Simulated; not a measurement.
# The cost of calculations on AlH3BrCl

AlH3BrCl has 6 atoms, and is taken here as neutral and with spin multiplicity 1. A geometry optimisation at the B3LYP-D4/def2-SVP level (83 basis functions) took 46 s, on 2 threads of an Arm Neoverse N1. Every run below took under a minute.

Neighbour distances at the start: Al–Br 2.37 Å, Al–Cl 2.10 Å, Al–H 1.56 Å, H–H 0.72 Å. No bond of normal length joins AlHBrCl and H2, which come within 2.52 Å. Geometry optimisation, run with an electronic-structure code. Settings: def2-SVP (83 functions). B3LYP-D4 took 46 s on 2 threads of an Arm Neoverse N1. Result: energy −3278.22866 hartree, dipole 1.47 D.

Neighbour distances at the start: Al–Br 2.37 Å, Al–Cl 2.09 Å, Al–H 1.55 Å, H–H 0.71 Å. No bond of normal length joins AlHBrCl and H2, which come within 2.57 Å. Geometry optimisation, run with an electronic-structure code. Settings: def2-SVP (83 functions). HF took 9.2 s on 1 thread of an Arm Neoverse V1. Result: energy −3275.15374 hartree, dipole 1.24 D.

The B3LYP-D4 run was launched with `dft run input.yaml --threads 2 --pin off --max-ram 3072MiB --backend cpu --events-out ev --progress --plain --runs-dir out`.

Times are wall-clock times, each measured once on a shared host, where other jobs can slow it. The times of the program are those of a development build of December 2026. Unless noted, its times include a search for a lower state from other starts. The results hold for the settings shown, and need not be converged.
